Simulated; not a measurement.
How long does CCSDT(Q) take for AlBN?

AlBN has 3 atoms, and is taken here as neutral and with spin multiplicity 2. A run at the CCSDT(Q)/cc-pVTZ level (94 basis functions) finished in 63 s, on one NVIDIA H100 GPU and 2 threads of an AMD EPYC 7R13 (Zen 3). Every run below took under five minutes.

Neighbour distances: Al–N 1.76 Å, Al–B 2.08 Å. Single points, computed with an electronic-structure code. Settings: cc-pVTZ (94 functions).

Method    Energy (hartree)  Correlation energy (hartree)  Wall time  Hardware                                            Notes
PBE       −321.55238        –                             3.8 s      1 × NVIDIA H100 + 2 threads, AMD EPYC 7R13 (Zen 3)  unrestricted
r²SCAN    −321.71952        –                             6.5 s      1 × NVIDIA H100 + 2 threads, AMD EPYC 7R13 (Zen 3)  unrestricted
HF        −320.87379        –                             15 s       1 thread, AMD EPYC 7R13 (Zen 3)                     unrestricted
B3LYP     −321.80156        –                             7.5 s      1 × NVIDIA H100 + 2 threads, AMD EPYC 7R13 (Zen 3)  unrestricted
PBE0      −321.56508        –                             6.0 s      1 × NVIDIA H100 + 2 threads, AMD EPYC 7R13 (Zen 3)  unrestricted
ωB97M-V   −321.72366        –                             13 s       1 × NVIDIA H100 + 2 threads, AMD EPYC 7R13 (Zen 3)  unrestricted
B2PLYP    −321.58767        –                             14 s       1 × NVIDIA H100 + 2 threads, AMD EPYC 7R13 (Zen 3)  7 frozen orbitals; unrestricted
RPA@PBE   −321.34781        −0.57822                      30 s       1 × NVIDIA H100 + 2 threads, AMD EPYC 7R13 (Zen 3)  7 frozen orbitals; unrestricted
CCSD(T)   −321.16830        −0.29449                      24 s       1 × NVIDIA H100 + 2 threads, AMD EPYC 7R13 (Zen 3)  7 frozen orbitals; unrestricted
CCSDT(Q)  −321.16932        −0.37065                      63 s       1 × NVIDIA H100 + 2 threads, AMD EPYC 7R13 (Zen 3)  7 frozen orbitals; restricted open-shell

No ratio to PBE is drawn for the higher levels, because of different settings or searches for a lower state. ⟨S²⟩ of the unrestricted determinant reaches 2.70, against 0.75 for a pure spin state. The T1 diagnostic reaches 0.088, so coupled cluster is less dependable here than usual.

The CCSDT(Q) run was launched with:
    dft run in.yaml --threads 2 --pin off --events-out ev --progress --plain --max-ram 24576MiB --backend cuda --devices 0, --max-vram 18GiB

Each time is the wall time of a single run on a shared host, where other jobs can slow it. Other jobs may have used the GPU too. The times of the program are those of a development build of December 2026. Unless noted, its times include a search for a lower state from other starts. Results belong to these settings; their convergence is not shown here.
